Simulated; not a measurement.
Bi3Te: results and run times by method

Bi3Te has 4 atoms, and is taken here as neutral and with spin multiplicity 2. A run at the CCSD(T)/def2-SVP level (104 basis functions) finished in 22 s, on 4 threads of an Intel Xeon 6975P-C (Granite Rapids), building on an earlier run. Every run below took under a minute.

Neighbour distances: Bi–Bi 2.99 to 3.02 Å, Bi–Te 2.94 Å. Single points, run with an electronic-structure code. Settings: unrestricted; no search from other starts; core potential; started from an earlier run. Each run used 4 threads of an Intel Xeon 6975P-C (Granite Rapids).

Method     Basis                      Energy (hartree)  Correlation energy (hartree)  Wall time  Notes
PBE-D4     def2-TZVP (200 functions)  −912.19383        –                             3.6 s
r²SCAN-D4  def2-TZVP (200 functions)  −912.50268        –                             8.5 s
PBE0-D4    def2-TZVP (200 functions)  −912.12286        –                             10 s
B2PLYP     def2-TZVP (200 functions)  −911.23924        –                             15 s       16 frozen orbitals
MP2        def2-TZVP (200 functions)  −909.56645        −1.74421                      15 s       16 frozen orbitals
RPA@PBE    def2-TZVP (200 functions)  −909.88938        −2.13457                      11 s       16 frozen orbitals
CCSD(T)    def2-SVP (104 functions)   −908.27315        −0.47979                      22 s       16 frozen orbitals

No ratio to PBE-D4/def2-TZVP is drawn for the higher levels, because of different settings or a start from an earlier run. ⟨S²⟩ of the unrestricted determinant reaches 1.06, against 0.75 for a pure spin state.

The CCSD(T)/def2-SVP run was launched with:
    dft run in.yaml --threads 4 --pin off --events-out ev --progress --plain --max-ram 8704MiB

Times are wall-clock times, each measured once on a shared host, where other jobs can slow it. The times of the program are those of a development build of December 2026. Results belong to these settings; their convergence is not shown here.
